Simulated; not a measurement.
# HfMnRh2 at 2 levels of theory: results, times and hardware

The system is a crystal of composition HfMnRh2. A relaxation of cell and atoms at the r²SCAN level (4 atoms, 12×12×12 k mesh) finished in 5.0 min, on 1 thread of an Intel Xeon Platinum 8259CL (Cascade Lake).

Starting cell: 4 atoms, space group Fm-3m, edges of 4.453 Å, angles of 60°, 15.61 Å³ per atom. Relaxations of cell and atoms, run with an electronic-structure code. Further output: populations. Settings: a 12×12×12 k mesh; spin-polarised.
- PBE (plane waves to 420 eV with PAW): 2.6 min on 1 thread of an Arm Neoverse V1; relaxed volume 15.86 Å³/atom, no gap, net moment 4.72 μB
- r²SCAN (plane waves to 500 eV with PAW): 5.0 min on 1 thread of an Intel Xeon Platinum 8259CL (Cascade Lake); relaxed volume 15.63 Å³/atom, no gap, net moment 4.85 μB

No cost ratio is given, since the runs differ in hardware and settings.

The r²SCAN run was launched with `dft run input.yaml --threads 1 --pin off --max-ram 2560MiB --backend cpu --events-out ev --progress --plain --runs-dir out`.

Times are wall-clock times, each measured once on a host shared with other jobs, which makes it rough. The program was a development build of December 2026, and later builds may differ in speed. With spin, its times can include a search for a lower state. Some runs may not have reached the lowest state. The results hold for the settings shown, and need not be converged.
